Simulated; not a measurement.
# BeAl48O72 at 2 levels of theory: results, times and hardware

The system is a supercell of composition BeAl48O72 with a charge of +2 per cell. A run at the r²SCAN level (121 atoms, 1×1×1 shifted k mesh) took 17 s, on one NVIDIA H100 GPU and 2 threads of an AMD EPYC 7R13 (Zen 3). Every run below took under a minute.

Cell: 121 atoms, edges of 9.548, 9.548 and 13.014 Å, angles of 90°, 90° and 120°, 8.49 Å³ per atom. Single point with forces, populations and analysis of states, run with an electronic-structure code. Settings: plane waves to 500 eV with PAW; a 1×1×1 shifted k mesh; no spin polarisation; symmetry off. r²SCAN took 17 s on one NVIDIA H100 GPU and 2 threads of an AMD EPYC 7R13 (Zen 3). Result: gap 8.00 eV, largest force 0.066 eV/Å.

Starting cell: 121 atoms, edges of 9.548, 9.548 and 13.014 Å, angles of 90°, 90° and 120°, 8.49 Å³ per atom. Its atoms' positions may differ from those above. Relaxation of the atoms, run with an electronic-structure code. Further output: populations. Settings: plane waves to 420 eV with PAW; a 1×1×1 shifted k mesh; no spin polarisation; symmetry off. PBEsol took 32 s on one NVIDIA H100 GPU and 2 threads of an AMD EPYC 7R13 (Zen 3). Result: gap 7.00 eV.

The r²SCAN run was launched with `dft run in.yaml --threads 2 --pin off --max-ram 20900MiB --runs-dir r --events-out ev --progress --plain --backend cuda --devices 0, --max-vram 18GiB`.

Times are wall-clock times, each measured once on a host shared with other jobs, which makes it rough. Other jobs may have used the GPU too. The times of the program are those of a development build of December 2026. Gaps lie between the cell's highest filled and lowest empty level on the k mesh. The 1×1×1 mesh is coarse, and a denser one would cost more. The results hold for the settings shown, and need not be converged.
